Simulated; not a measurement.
SnGe: results and run times by method

The system is a periodic cell of composition SnGe. A run at the HSE06+SOC level (64 atoms, 1×1×1 k mesh) took 14 min, on one NVIDIA GB300 GPU and 8 threads of an Arm Neoverse V2.

Cell: 64 atoms, space group P1, edges of 12.237 Å, angles of 90°, 28.63 Å³ per atom. Single point with forces, populations and analysis of states, computed with an electronic-structure code. Settings: plane waves to 420 eV with PAW; a 1×1×1 k mesh; noncollinear spin. HSE06+SOC took 14 min on one NVIDIA GB300 GPU and 8 threads of an Arm Neoverse V2. Result: largest force 0.321 eV/Å.

At one k point in this cell, the results of HSE06+SOC may be off.

Starting cell: 64 atoms, space group P1, edges of 12.215 Å, angles of 90°, 28.48 Å³ per atom. Relaxation of the atoms and part of the cell, computed with an electronic-structure code. Further output: populations. Settings: plane waves to 420 eV with PAW; a 1×1×1 shifted k mesh; no spin polarisation; symmetry off. PBEsol took 14 s on one NVIDIA GB300 GPU and 8 threads of an Arm Neoverse V2. Result: relaxed volume 28.63 Å³/atom, gap 0.04 eV.

The HSE06+SOC run was launched with:
    dft run in.yaml --threads 8 --pin off --max-ram 76000MiB --runs-dir r --events-out ev --progress --plain --backend cuda --devices 0,

Times are wall-clock times, each measured once on a shared host, where other jobs can slow it. Other jobs may have used the GPU too. The program was a development build of December 2026, and later builds may differ in speed. With spin, its times can include a search for a lower state. Gaps are read on the k mesh, which can miss the band edges. Results belong to these settings; their convergence is not shown here.
